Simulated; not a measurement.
# CH5AgSi: results and run times by method

CH5AgSi (SMILES C[SiH2][Ag]) has 8 atoms, and is taken here as neutral and with spin multiplicity 1. A run at the CCSD(T)/def2-TZVP level (138 basis functions) needed 67 s, on 1 thread of an Arm Neoverse V1.

Neighbour distances: Ag–Si 2.42 Å, Si–C 1.90 Å, Si–H 1.50 Å, C–H 1.10 Å. Single points, run with an electronic-structure code. Settings: core potential. Hardware for each run: 1 thread of an Arm Neoverse V1.

| Method | Basis | Energy (hartree) | Correlation energy (hartree) | HOMO–LUMO gap (eV) | Dipole (D) | Wall time | Notes |
| --- | --- | --- | --- | --- | --- | --- | --- |
| PBE0 | def2-TZVPD (165 functions) | −477.45069 | – | 4.45 | 2.13 | 8.4 s | also forces |
| CCSD(T) | def2-TZVP (138 functions) | −476.66549 | −0.81754 | – | – | 67 s | 6 frozen orbitals |

No cost ratio is given, since the runs differ in settings.

Another geometry was used too. Neighbour distances: Ag–Si 2.47 Å, Si–C 1.93 Å, Si–H 1.49 to 1.50 Å, C–H 1.09 Å. Single point, run with an electronic-structure code. Settings: def2-SVP (88 functions); no search from other starts; core potential. r²SCAN-D4 took 2.7 s on 1 thread of an Arm Neoverse V1. Result: energy −477.44112 hartree.

The CCSD(T)/def2-TZVP run was launched with `dft run input.yaml --threads 1 --pin off --max-ram 2610MiB --events-out events.jsonl --progress --plain --runs-dir runs`.

Each time is the wall time of a single run on a shared host, where other jobs can slow it. The program was a development build of December 2026, and later builds may differ in speed. Unless noted, its times include a search for a lower state from other starts. The results hold for the settings shown, and need not be converged.
